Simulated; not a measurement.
# Timings for ZrNH5O2F2: PBE and B3LYP

ZrNH5O2F2 has 11 atoms, and is taken here as neutral and with spin multiplicity 1. A geometry optimisation at the B3LYP-D4/def2-SVP level (126 basis functions) finished in 33 s, on 4 threads of an Arm Neoverse V2.

Neighbour distances at the start: Zr–F 1.91 to 1.92 Å, Zr–O 1.92 to 2.02 Å, O–H 0.96 Å, N–H 1.02 to 1.04 Å. No bond of normal length joins ZrH2O2F2 and NH3, which come within 2.21 Å. Geometry optimisation, run with an electronic-structure code. Settings: def2-SVP (126 functions); core potential. B3LYP-D4 took 33 s on 4 threads of an Arm Neoverse V2. Result: energy −454.99510 hartree, dipole 5.05 D.

Neighbour distances at the start: Zr–F 1.92 Å, Zr–O 1.93 to 2.03 Å, O–H 0.97 Å, N–H 1.03 to 1.04 Å. No bond of normal length joins ZrH2O2F2 and NH3, which come within 2.21 Å. Geometry optimisation, computed with an electronic-structure code. Settings: def2-SVP (126 functions); core potential. PBE-D4 took 28 s on 4 threads of an Arm Neoverse V1. Result: energy −454.57092 hartree, dipole 4.95 D.

The B3LYP-D4 run was launched with `dft run input.yaml --threads 4 --pin off --max-ram 5120MiB --backend cpu --events-out ev --progress --plain --runs-dir out`.

Each time is the wall time of a single run on a host shared with other jobs, which makes it rough. The program was a development build of December 2026, and later builds may differ in speed. Unless noted, its times include a search for a lower state from other starts. The results hold for the settings shown, and need not be converged.
